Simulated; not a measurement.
# Ag3Sb: results and run times by method

The system is a crystal of composition Ag3Sb. A run at the HSE06 level (4 atoms, 6×4×4 k mesh) finished in 76 s, on 2 threads of an Intel Xeon 6975P-C (Granite Rapids). Every run below took under five minutes.

Cell: 4 atoms, space group Pmm2, edges of 3.301, 4.644 and 5.165 Å, angles of 90°, 19.80 Å³ per atom. Single points with forces and stress, run with an electronic-structure code. Settings: no spin polarisation. Hardware for each run: 2 threads of an Intel Xeon 6975P-C (Granite Rapids).
- PBE (plane waves to 420 eV with PAW; 8×6×6 mesh; also bands on a path): 11 s; no gap, pressure 1.9 GPa, largest force 0.109 eV/Å
- r²SCAN (plane waves to 500 eV with PAW; 8×6×6 mesh; also bands on a path and fields on a grid): 18 s; no gap, pressure 0.0 GPa, largest force 0.001 eV/Å
- HSE06 (plane waves to 420 eV with PAW; 6×4×4 mesh; also fields on a grid): 76 s; no gap, pressure 0.4 GPa, largest force 0.087 eV/Å

No ratio to PBE is drawn for r²SCAN or HSE06, since the runs differ in settings.

Starting cell: 4 atoms, space group Pmm2, edges of 2.990, 4.820 and 5.225 Å, angles of 90°, 18.83 Å³ per atom. Relaxations of cell and atoms, run with an electronic-structure code. Settings: a 10×7×6 k mesh; no spin polarisation. Each run used 2 threads of an Intel Xeon Platinum 8259CL (Cascade Lake).
- PBE (plane waves to 420 eV with PAW (an earlier set)): 90 s; relaxed volume 20.14 Å³/atom, no gap
- r²SCAN (plane waves to 500 eV with PAW (an earlier set)): 3.2 min; relaxed volume 19.71 Å³/atom, no gap

No cost ratio is given, since the runs differ in settings.

The HSE06 run was launched with `dft run input.yaml --threads 2 --pin off --max-ram 2211MiB --backend cpu --events-out ev --progress --plain --runs-dir out`.

Times are wall-clock times, each measured once on a host shared with other jobs, which makes it rough. The program was a development build of December 2026, and later builds may differ in speed. The results hold for the settings shown, and need not be converged.
